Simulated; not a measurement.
# GaSiH4SeCl: results and run times by method

GaSiH4SeCl (SMILES [SiH3][Se][GaH][Cl]) has 8 atoms, and is taken here as neutral and with spin multiplicity 1. A run at the CCSD(T)/def2-TZVPP level (236 basis functions) finished in 16 s, on one NVIDIA H100 GPU and 2 threads of an AMD EPYC 7R13 (Zen 3). Every run below took under a minute.

Neighbour distances include: Ga–Se 2.31 Å, Si–Se 2.29 Å, Ga–Cl 2.14 Å, Ga–H 1.55 Å. Single points, computed with an electronic-structure code.

| Method | Basis | Energy (hartree) | Correlation energy (hartree) | HOMO–LUMO gap (eV) | Dipole (D) | Wall time | Hardware | Notes |
| --- | --- | --- | --- | --- | --- | --- | --- | --- |
| BLYP-D4 | def2-TZVPP (236 functions) | −5078.74844 | – | 4.08 | – | 3.7 s | 2 threads, AMD EPYC 7R13 (Zen 3) |  |
| revPBE-D4 | def2-TZVPP (236 functions) | −5078.17415 | – | 4.24 | – | 3.6 s | 2 threads, AMD EPYC 7R13 (Zen 3) |  |
| B97M-V | def2-TZVPP (236 functions) | −5077.64262 | – | 4.57 | – | 15 s | 2 threads, AMD EPYC 7R13 (Zen 3) |  |
| r²SCAN-D4 | def2-TZVPP (236 functions) | −5078.56666 | – | 4.65 | 2.36 | 9.0 s | 2 threads, AMD EPYC 7R13 (Zen 3) | also forces |
| HSE06-D4 | def2-TZVPP (236 functions) | −5077.82549 | – | 5.24 | – | 9.0 s | 2 threads, AMD EPYC 7R13 (Zen 3) |  |
| PBE0-D4 | def2-TZVPP (236 functions) | −5077.83779 | – | 6.00 | – | 8.1 s | 2 threads, AMD EPYC 7R13 (Zen 3) |  |
| ωB97X-V | def2-TZVPP (236 functions) | −5078.13048 | – | 10.10 | – | 17 s | 2 threads, AMD EPYC 7R13 (Zen 3) |  |
| B2PLYP | def2-TZVPP (236 functions) | −5077.64464 | – | – | – | 12 s | 2 threads, AMD EPYC 7R13 (Zen 3) | 28 frozen orbitals |
| MP2 | def2-QZVPP (438 functions) | −5075.50060 | −1.38887 | – | – | 14 s | 1 × NVIDIA H100 + 2 threads, AMD EPYC 7R13 (Zen 3) | 28 frozen orbitals |
| RPA@PBE | def2-TZVPP (236 functions) | −5075.24126 | −1.31774 | – | – | 8.5 s | 2 threads, AMD EPYC 7R13 (Zen 3) | 28 frozen orbitals |
| CCSD(T) | def2-TZVPP (236 functions) | −5074.88322 | −0.88042 | – | – | 16 s | 1 × NVIDIA H100 + 2 threads, AMD EPYC 7R13 (Zen 3) | 28 frozen orbitals |

At the same numerical settings on the same kind of machine, PBE0-D4/def2-TZVPP took about 2.2 times as long as BLYP-D4/def2-TZVPP, B2PLYP/def2-TZVPP about 3.3 times and RPA@PBE/def2-TZVPP about 2.3 times. No ratio to BLYP-D4/def2-TZVPP is drawn for r²SCAN-D4/def2-TZVPP, MP2/def2-QZVPP or CCSD(T)/def2-TZVPP, since the runs differ in hardware or settings.

The CCSD(T)/def2-TZVPP run was launched with `dft run in.yaml --threads 2 --pin off --events-out ev --progress --plain --max-ram 32768MiB --backend cuda --devices 0, --max-vram 18GiB`.

Each time is the wall time of a single run on a shared host, where other jobs can slow it. Other jobs may have used the GPU too. The program was a development build of December 2026, and later builds may differ in speed. Unless noted, its times include a search for a lower state from other starts. The results hold for the settings shown, and need not be converged.
